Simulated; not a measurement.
# GaH: results and run times by method

The system is a periodic cell of composition GaH. A run at the r²SCAN level (4 atoms, 14×10×8 k mesh) finished in 39 s, on 1 thread of an Arm Neoverse V1. Every run below took under five minutes.

Cell: 4 atoms, edges of 2.605, 3.895 and 5.232 Å, angles of 90°, 104.9° and 90°, 12.83 Å³ per atom. Single points with forces and stress, computed with an electronic-structure code. Settings: a 14×10×8 k mesh; no spin polarisation. Each one ran with 1 thread of an Arm Neoverse V1.
- PBE (plane waves to 420 eV with PAW; also bands on a path, DOS, Bader charges, populations and fields on a grid): 90 s; no gap, pressure 0.0 GPa, largest force 0.004 eV/Å
- r²SCAN (plane waves to 500 eV with PAW): 39 s; no gap, pressure −2.5 GPa, largest force 0.218 eV/Å

No ratio is drawn from the two times, since the runs differ in settings.

The r²SCAN run was launched with `dft run input.yaml --threads 1 --pin off --max-ram 2560MiB --backend cpu --events-out ev --progress --plain --runs-dir out`.

Times are wall-clock times, each measured once on a host shared with other jobs, which makes it rough. The times of the program are those of a development build of December 2026. The results hold for the settings shown, and need not be converged.
